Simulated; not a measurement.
How long does CCSD(T) take for SiN2H?

SiN2H has 4 atoms, and is taken here with a charge of +1 and with spin multiplicity 5, which need not be its ground state. A run at the CCSD(T)/def2-QZVPP level (214 basis functions) finished in 36 s, on 4 threads of an Arm Neoverse V1. Every run below took under five minutes.

Neighbour distances: Si–N 1.70 Å, Si–H 1.48 Å. Single points, computed with an electronic-structure code. Settings: unrestricted.

Method    Basis                       Energy (hartree)  Correlation energy (hartree)  Wall time  Hardware                                            Notes
BLYP      cc-pVDZ (51 functions)      −398.98353        –                             4.2 s      1 thread, AMD EPYC 7B13 (Zen 3)
PBE       cc-pVDZ (51 functions)      −398.72237        –                             4.3 s      1 thread, AMD EPYC 7B13 (Zen 3)
r²SCAN    cc-pVDZ (51 functions)      −398.92001        –                             7.5 s      1 thread, AMD EPYC 7B13 (Zen 3)                     also forces
HF        cc-pVDZ (51 functions)      −397.96065        –                             0.79 s     1 thread, AMD EPYC 7B13 (Zen 3)
B3LYP     cc-pVDZ (51 functions)      −399.01988        –                             1.8 s      1 thread, AMD EPYC 7B13 (Zen 3)
HSE06     cc-pVDZ (51 functions)      −398.74545        –                             2.0 s      1 thread, AMD EPYC 7B13 (Zen 3)
ωB97M-V   cc-pVDZ (51 functions)      −398.95463        –                             7.5 s      1 thread, AMD EPYC 7B13 (Zen 3)                     also forces
B2PLYP    cc-pVDZ (51 functions)      −398.77920        –                             1.6 s      1 thread, AMD EPYC 7B13 (Zen 3)                     7 frozen orbitals
RPA@PBE   cc-pVDZ (51 functions)      −398.43061        −0.52233                      6.0 s      1 thread, AMD EPYC 7B13 (Zen 3)                     7 frozen orbitals
CCSD(T)   cc-pVDZ (51 functions)      −398.26963        −0.30898                      9.0 s      1 thread, AMD EPYC 7B13 (Zen 3)                     7 frozen orbitals; also forces
CCSD(T)   def2-TZVPP (118 functions)  −398.40038        −0.38508                      5.5 s      1 × NVIDIA H100 + 2 threads, AMD EPYC 7R13 (Zen 3)  7 frozen orbitals
CCSD(T)   def2-QZVPP (214 functions)  −398.43926        −0.41042                      36 s       4 threads, Arm Neoverse V1                          7 frozen orbitals
CCSDT(Q)  cc-pVDZ (51 functions)      −398.27207        −0.31142                      74 s       1 thread, AMD EPYC 7B13 (Zen 3)                     7 frozen orbitals

No ratio to PBE/cc-pVDZ is drawn for the higher levels, because of different hardware or settings or searches for a lower state. CCSDT(Q)/cc-pVDZ lies 2.44 millihartree below CCSD(T)/cc-pVDZ.

The CCSD(T)/def2-QZVPP run was launched with:
    dft run in.yaml --threads 4 --pin off --events-out ev --progress --plain --max-ram 9574MiB

Each time is the wall time of a single run on a host shared with other jobs, which makes it rough. Other jobs may have used the GPU too. The times of the program are those of a development build of December 2026. Unless noted, its times include a search for a lower state from other starts. The results hold for the settings shown, and need not be converged.
